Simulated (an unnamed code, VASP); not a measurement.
# How long does r²SCAN take for BaCdCl4?

The system is a crystal of composition BaCdCl4. A relaxation of cell and atoms at the r²SCAN+rVV10 level (6 atoms, 6×6×4 k mesh) finished in 58 s in the unnamed code, on 2 threads of an AMD EPYC 7R13 (Zen 3).

Starting cell: 6 atoms, space group P4/mmm, edges of 4.786, 4.786 and 7.021 Å, angles of 90°, 26.80 Å³ per atom. Relaxation of cell and atoms, run with the unnamed code. Further output: fields on a grid. Settings: plane waves to 500 eV with PAW; a 6×6×4 k mesh; no spin polarisation. r²SCAN+rVV10 took 58 s on 2 threads of an AMD EPYC 7R13 (Zen 3). Result: relaxed volume 27.30 Å³/atom, gap 2.45 eV.

The cell is the same as at the start above. Single point with forces and stress, computed with VASP 6.6.1. Settings: plane waves to 500 eV with PAW (Ba_sv, Cd, Cl); a 4×4×4 k mesh; no spin polarisation; PBEsol. Result: gap 1.83 eV, pressure 0.5 GPa, largest force 0.047 eV/Å.

The r²SCAN+rVV10 run was launched with `dft run input.yaml --threads 2 --pin off --max-ram 20275MiB --backend cpu --events-out ev --progress --plain --runs-dir out`.

Each time is the wall time of a single run on a host shared with other jobs, which makes it rough. The unnamed code was a development build of December 2026, and later builds may differ in speed. Gaps are read on the k mesh, which can miss the band edges. Results belong to these settings; their convergence is not shown here.
